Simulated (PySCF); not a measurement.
# The cost of calculations on C3H8O3Si

C3H8O3Si has 15 atoms, and is taken here as neutral and with spin multiplicity 1. A run at the CCSD(T)/def2-SVP level (142 basis functions) finished in 58 s in PySCF, on 8 threads of an Intel Xeon 6975P-C (Granite Rapids). Every run below took under a minute.

Neighbour distances include: Si–O 1.63 to 1.64 Å, Si–C 1.87 Å, C–C 1.33 to 1.49 Å, O–H 0.96 Å. Single points, run with PySCF 2.14.0. Settings: density fitting. Each one ran with 8 threads of an Intel Xeon 6975P-C (Granite Rapids).

| Method | Basis | Energy (hartree) | Correlation energy (hartree) | HOMO–LUMO gap (eV) | Dipole (D) | Wall time | Notes |
| --- | --- | --- | --- | --- | --- | --- | --- |
| PBE-D4 | def2-TZVPP (340 functions) | −634.07157 | – | 5.18 | 0.89 | 9.0 s |  |
| SVWN5 | def2-TZVPP (340 functions) | −630.75541 | – | 5.12 | 0.92 | 6.9 s |  |
| r²SCAN-D4 | def2-TZVPP (340 functions) | −634.41260 | – | 5.62 | 0.92 | 15 s |  |
| B3LYP-D4 | def2-TZVPP (340 functions) | −634.66138 | – | 6.86 | 0.95 | 8.4 s |  |
| PBE0-D4 | def2-TZVPP (340 functions) | −634.11641 | – | 7.31 | 0.95 | 9.3 s |  |
| ωB97M-V | def2-TZVPP (340 functions) | −634.47540 | – | 11.47 | 0.97 | 41 s |  |
| PBE-QIDH | def2-TZVPP (340 functions) | −633.98021 | – | – | – | 8.4 s | 11 frozen orbitals |
| MP2 | def2-TZVPP (340 functions) | −633.44204 | −1.33267 | – | – | 3.3 s | 11 frozen orbitals |
| CCSD(T) | def2-SVP (142 functions) | −632.70874 | −1.13958 | – | – | 58 s | 11 frozen orbitals |

At the same numerical settings on the same kind of machine, r²SCAN-D4/def2-TZVPP took about 1.7 times as long as PBE-D4/def2-TZVPP, ωB97M-V/def2-TZVPP about 4.6 times and PBE-QIDH/def2-TZVPP about as long. No ratio to PBE-D4/def2-TZVPP is drawn for MP2/def2-TZVPP or CCSD(T)/def2-SVP, because of different settings or possibly different loads on the hosts.

The CCSD(T)/def2-SVP run was launched with `python input.py`.

Times are wall-clock times, each measured once on a host shared with other jobs, which makes it rough. The results hold for the settings shown, and need not be converged.
